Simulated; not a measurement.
# The cost of calculations on C20H12O5

C20H12O5 has 37 atoms, and is taken here with a charge of +1 and with spin multiplicity 2. A run at the PBE-QIDH/def2-mTZVP level (536 basis functions) finished in 3.5 min, on one NVIDIA H100 GPU and 2 threads of an AMD EPYC 7R13 (Zen 3).

Neighbour distances: C–O 1.36 to 1.37 Å, C–C 1.38 to 1.44 Å, C–H 1.09 to 1.10 Å. Single points, computed with an electronic-structure code. Settings: def2-TZVP (847 functions); unrestricted; no search from other starts; density fitting. Each run used one NVIDIA H100 GPU and 2 threads of an AMD EPYC 7R13 (Zen 3).
- PBE-D4 (started from an earlier run): 15 s; energy −1144.31836 hartree
- PBE0-D4: 18 s; energy −1144.33059 hartree

No ratio is drawn from the two times, since the runs differ in settings.

Another geometry was used too. Neighbour distances: C–O 1.25 to 1.53 Å, C–C 1.20 to 1.74 Å, C–H 0.92 to 1.26 Å. The geometry need not be a minimum. Single point with forces, computed with an electronic-structure code. Settings: def2-mTZVP (536 functions); unrestricted; density fitting. PBE-QIDH (25 frozen orbitals) took 3.5 min on one NVIDIA H100 GPU and 2 threads of an AMD EPYC 7R13 (Zen 3). Result: energy −1143.25227 hartree.

⟨S²⟩ of the unrestricted determinant reaches 1.92, against 0.75 for a pure spin state.

The PBE-QIDH/def2-mTZVP run was launched with `dft run in.yaml --threads 2 --pin off --events-out ev --progress --plain --max-ram 32768MiB --backend cuda --devices 0, --max-vram 18GiB`.

Each time is the wall time of a single run on a shared host, where other jobs can slow it. Other jobs may have used the GPU too. The times of the program are those of a development build of December 2026. Unless noted, its times include a search for a lower state from other starts. The results hold for the settings shown, and need not be converged.
